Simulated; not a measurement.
# Si24NHO47: results and run times by method

The system is a supercell of composition Si24NHO47 with a charge of −1 per cell. A run at the HSE06 level (73 atoms, 1×1×1 k mesh) finished in 77 s, on 8 threads of an AMD EPYC 9R45 (Zen 5), building on an earlier run. Every run below took under five minutes.

Cell: 73 atoms, edges of 10.042, 10.042 and 11.019 Å, angles of 90°, 90° and 120°, 13.18 Å³ per atom. Single points with forces, run with an electronic-structure code. Settings: spin-polarised; total moment held. Each one ran with 8 threads of an AMD EPYC 9R45 (Zen 5).
- PBE (plane waves to 420 eV with PAW (an earlier set); 2×2×2 shifted mesh; started from an earlier run; also populations, field gradients and analysis of states): 44 s; no gap, largest force 0.024 eV/Å, net moment 1.00 μB
- r²SCAN (plane waves to 500 eV with PAW (an earlier set); 1×1×1 mesh): 14 s; gap 0.06 eV, largest force 0.311 eV/Å, net moment 1.00 μB
- HSE06 (plane waves to 420 eV with PAW (an earlier set); 1×1×1 mesh; started from an earlier run; also populations, field gradients and analysis of states): 77 s; gap 0.25 eV, largest force 0.379 eV/Å, net moment 1.00 μB

No ratio to PBE is drawn for r²SCAN or HSE06, since the runs differ in settings. At one k point in this cell, the results of HSE06 may be off.

The HSE06 run was launched with `dft run input.yaml --threads 8 --pin off --max-ram 19783MiB --backend cpu --events-out ev --progress --plain --runs-dir out`.

Times are wall-clock times, each measured once on a host shared with other jobs, which makes it rough. The program was a development build of December 2026, and later builds may differ in speed. With spin, its times can include a search for a lower state. Gaps lie between the cell's highest filled and lowest empty level on the k mesh. The 1×1×1 mesh is coarse, and a denser one would cost more. Results belong to these settings; their convergence is not shown here.
